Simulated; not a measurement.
# What HF and r²SCAN cost for GaSi3HF

GaSi3HF has 6 atoms, and is taken here as neutral and with spin multiplicity 2. A run at the r²SCAN-D4/def2-SVP level (105 basis functions) needed 11 s, on 2 threads of an Arm Neoverse V2. Every run below took under a minute.

Neighbour distances: Ga–Si 2.43 to 2.63 Å, Ga–F 1.90 Å, Si–Si 2.27 Å, Si–H 1.54 Å. Single points, run with an electronic-structure code. Settings: unrestricted. Hardware for each run: 2 threads of an Arm Neoverse V2.
- r²SCAN-D4 (def2-SVP, 105 functions; no search from other starts): 11 s; energy −2892.93787 hartree
- HF (STO-3G, 51 functions): 34 s; energy −2856.23330 hartree

No cost ratio is given, since the runs differ in settings. ⟨S²⟩ of the unrestricted determinant reaches 1.89, against 0.75 for a pure spin state.

The r²SCAN-D4/def2-SVP run was launched with `dft run input.yaml --threads 2 --pin off --max-ram 4350MiB --events-out events.jsonl --progress --plain --runs-dir runs`.

Each time is the wall time of a single run on a shared host, where other jobs can slow it. The program was a development build of December 2026, and later builds may differ in speed. Unless noted, its times include a search for a lower state from other starts. Results belong to these settings; their convergence is not shown here.
